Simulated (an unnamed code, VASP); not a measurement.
# Lu3ScAs4 at 2 levels of theory: results, times and hardware

The system is a crystal of composition Lu3ScAs4. A relaxation of cell and atoms at the r²SCAN+rVV10 level (8 atoms, 6×6×6 k mesh) took 3.6 min in the unnamed code, on 4 threads of an Arm Neoverse V1.

Starting cell: 8 atoms, space group I-42m, edges of 7.590 Å, angles of 131.6°, 131.6° and 70.8°, 29.89 Å³ per atom. Relaxation of cell and atoms, computed with the unnamed code. Settings: plane waves to 500 eV with PAW; a 6×6×6 k mesh; no spin polarisation. r²SCAN+rVV10 took 3.6 min on 4 threads of an Arm Neoverse V1. Result: relaxed volume 30.22 Å³/atom, gap 1.80 eV.

The cell is the same as at the start above. Single point with forces and stress, computed with VASP 6.6.1. Settings: plane waves to 600 eV with PAW (As, Lu, Sc_sv); a 6×6×6 k mesh; no spin polarisation; PBEsol. Result: gap 1.42 eV, pressure 0.3 GPa, largest force 0.007 eV/Å.

The r²SCAN+rVV10 run was launched with `dft run input.yaml --threads 4 --pin off --max-ram 4608MiB --backend cpu --events-out ev --progress --plain --runs-dir out`.

Each time is the wall time of a single run on a shared host, where other jobs can slow it. The times of the unnamed code are those of a development build of December 2026. Gaps are read on the k mesh, which can miss the band edges. The results hold for the settings shown, and need not be converged.
